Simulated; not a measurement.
# The cost of calculations on C8H20N2O2W

C8H20N2O2W has 33 atoms, and is taken here as neutral and with spin multiplicity 1. A run at the RPA@PBE/def2-SVP level (300 basis functions) took 40 s, on 4 threads of an Arm Neoverse V1, building on an earlier run. Every run below took under a minute.

Neighbour distances include: W–O 1.90 Å, W–N 1.77 Å, C–O 1.44 Å, C–C 1.53 Å. Single points, run with an electronic-structure code. Settings: no search from other starts; core potential; started from an earlier run. Hardware for each run: 4 threads of an Arm Neoverse V1.
- PBE-D4 (def2-SVP, 300 functions): 9.0 s; energy −643.01659 hartree, HOMO–LUMO gap 4.19 eV
- r²SCAN-D4 (def2-TZVP, 532 functions): 33 s; energy −644.04748 hartree, HOMO–LUMO gap 4.53 eV
- PBE0-D4 (def2-SVP, 300 functions): 20 s; energy −643.00095 hartree, HOMO–LUMO gap 6.30 eV
- MP2 (def2-SVP, 300 functions; 12 frozen orbitals): 21 s; energy −641.51747 hartree, correlation energy −2.27035 hartree
- RPA@PBE (def2-SVP, 300 functions; 12 frozen orbitals): 40 s; energy −642.61160 hartree, correlation energy −3.50227 hartree

No ratio to PBE-D4/def2-SVP is drawn for the higher levels, because of different settings or a start from an earlier run.

The RPA@PBE/def2-SVP run was launched with `dft run in.yaml --threads 4 --pin off --events-out ev --progress --plain --max-ram 6963MiB`.

Times are wall-clock times, each measured once on a shared host, where other jobs can slow it. The program was a development build of December 2026, and later builds may differ in speed. Results belong to these settings; their convergence is not shown here.
